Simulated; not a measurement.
# The cost of calculations on CH3GeIn

CH3GeIn has 6 atoms, and is taken here as neutral and with spin multiplicity 1. A run at the r²SCAN-D4/def2-SVP level (87 basis functions) finished in 2.8 s, on 1 thread of an Arm Neoverse V1. Every run below took under ten seconds.

Neighbour distances: In–Ge 3.13 Å, In–C 2.50 Å, Ge–C 1.89 Å, C–H 1.09 to 1.10 Å. No bond of normal length joins CH2GeIn and H, which come within 1.91 Å. Single points, run with an electronic-structure code. Hardware for each run: 1 thread of an Arm Neoverse V1.
- r²SCAN-D4 (def2-SVP, 87 functions; no search from other starts; core potential): 2.8 s; energy −2306.74948 hartree
- HF (STO-3G, 53 functions): 0.97 s; energy −7773.62496 hartree

No ratio is drawn from the two times, since the runs differ in settings.

The r²SCAN-D4/def2-SVP run was launched with `dft run input.yaml --threads 1 --pin off --max-ram 2610MiB --events-out events.jsonl --progress --plain --runs-dir runs`.

Each time is the wall time of a single run on a shared host, where other jobs can slow it. The program was a development build of December 2026, and later builds may differ in speed. Unless noted, its times include a search for a lower state from other starts. Results belong to these settings; their convergence is not shown here.
